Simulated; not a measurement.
# What HF and r²SCAN cost for CH4KNSi

CH4KNSi has 8 atoms, and is taken here as neutral and with spin multiplicity 1. A run at the r²SCAN-D4/def2-SVP level (90 basis functions) took 0.85 s, on 2 threads of an AMD EPYC 9R45 (Zen 5).

Neighbour distances include: K–N 3.27 Å, K–C 2.69 Å, Si–N 1.71 Å, C–N 1.26 Å. Single points, computed with an electronic-structure code. Each one ran with 2 threads of an AMD EPYC 9R45 (Zen 5).
- r²SCAN-D4 (def2-SVP, 90 functions; no search from other starts): 0.85 s; energy −984.26388 hartree
- HF (STO-3G, 36 functions): 0.10 s; energy −972.06340 hartree

No ratio is drawn from the two times, since the runs differ in settings.

The r²SCAN-D4/def2-SVP run was launched with `dft run input.yaml --threads 2 --pin off --max-ram 4350MiB --events-out events.jsonl --progress --plain --runs-dir runs`.

Each time is the wall time of a single run on a shared host, where other jobs can slow it. The times of the program are those of a development build of December 2026. Unless noted, its times include a search for a lower state from other starts. The results hold for the settings shown, and need not be converged.
